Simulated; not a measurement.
# Timings for C6H7ClN2: HF and r²SCAN

C6H7ClN2 (SMILES Cn1cc(C=CCl)cn1) has 16 atoms, and is taken here as neutral and with spin multiplicity 1. A run at the r²SCAN-D4/def2-SVP level (165 basis functions) needed 2.6 s, on 4 threads of an Arm Neoverse V1. Every run below took under ten seconds.

Neighbour distances include: C–Cl 1.72 Å, N–N 1.33 Å, C–N 1.32 to 1.43 Å, C–C 1.33 to 1.44 Å. Single points, run with an electronic-structure code. Each one ran with 4 threads of an Arm Neoverse V1.

| Method | Basis | Energy (hartree) | Wall time | Notes |
| --- | --- | --- | --- | --- |
| r²SCAN-D4 | def2-SVP (165 functions) | −801.89572 | 2.6 s | no search from other starts |
| HF | STO-3G (56 functions) | −790.49964 | 0.28 s |  |

No ratio is drawn from the two times, since the runs differ in settings.

The r²SCAN-D4/def2-SVP run was launched with `dft run input.yaml --threads 4 --pin off --max-ram 7830MiB --events-out events.jsonl --progress --plain --runs-dir runs`.

Times are wall-clock times, each measured once on a host shared with other jobs, which makes it rough. The times of the program are those of a development build of December 2026. Unless noted, its times include a search for a lower state from other starts. The results hold for the settings shown, and need not be converged.
